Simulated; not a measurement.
# What LDA and CCSD(T) cost for SiH2SeBrCl

SiH2SeBrCl (SMILES Cl[SiH]([SeH])Br) has 6 atoms, and is taken here as neutral and with spin multiplicity 1. A run at the CCSD(T)/def2-TZVPP level (208 basis functions) needed 1.8 min, on 4 threads of an Arm Neoverse V1. Every run below took under five minutes.

Neighbour distances include: Si–Br 2.20 Å, Si–Se 2.26 Å, Si–Cl 2.04 Å, Se–H 1.47 Å. Single points, run with an electronic-structure code. Each one ran with 4 threads of an Arm Neoverse V1.

| Method | Basis | Energy (hartree) | Correlation energy (hartree) | HOMO–LUMO gap (eV) | Dipole (D) | Wall time | Notes |
| --- | --- | --- | --- | --- | --- | --- | --- |
| LDA | def2-TZVPP (208 functions) | −5717.12748 | – | 4.83 | – | 1.1 s |  |
| BLYP-D4 | def2-TZVPP (208 functions) | −5726.82336 | – | 4.82 | – | 1.9 s |  |
| B97M-V | def2-TZVPP (208 functions) | −5725.66519 | – | 5.53 | – | 9.5 s |  |
| r²SCAN-D4 | def2-TZVPP (208 functions) | −5726.68058 | – | 5.49 | 1.24 | 5.0 s | also forces |
| HSE06-D4 | def2-TZVPP (208 functions) | −5725.90576 | – | 6.21 | – | 3.9 s |  |
| PBE0-D4 | def2-TZVPP (208 functions) | −5725.91270 | – | 6.98 | – | 3.4 s |  |
| r²SCANh-D4 | def2-TZVPP (208 functions) | −5726.67440 | – | 6.23 | – | 6.0 s |  |
| PBE-QIDH | def2-TZVPP (208 functions) | −5725.11367 | – | – | – | 5.5 s | 28 frozen orbitals |
| MP2 | def2-QZVPP (378 functions) | −5723.64056 | −1.50789 | – | – | 17 s | 28 frozen orbitals |
| RPA@PBE | def2-TZVPP (208 functions) | −5723.29128 | −1.33896 | – | – | 3.9 s | 28 frozen orbitals |
| CCSD(T) | def2-TZVPP (208 functions) | −5722.93837 | −0.92414 | – | – | 1.8 min | 28 frozen orbitals |

On like hardware and at like settings, PBE-QIDH/def2-TZVPP took about 5.0 times as long as LDA/def2-TZVPP, RPA@PBE/def2-TZVPP about 3.5 times and CCSD(T)/def2-TZVPP about 97 times. No ratio to LDA/def2-TZVPP is drawn for r²SCAN-D4/def2-TZVPP or MP2/def2-QZVPP, since the runs differ in settings.

The CCSD(T)/def2-TZVPP run was launched with `dft run in.yaml --threads 4 --pin off --events-out ev --progress --plain --max-ram 10444MiB`.

Times are wall-clock times, each measured once on a host shared with other jobs, which makes it rough. The times of the program are those of a development build of December 2026. Unless noted, its times include a search for a lower state from other starts. The results hold for the settings shown, and need not be converged.
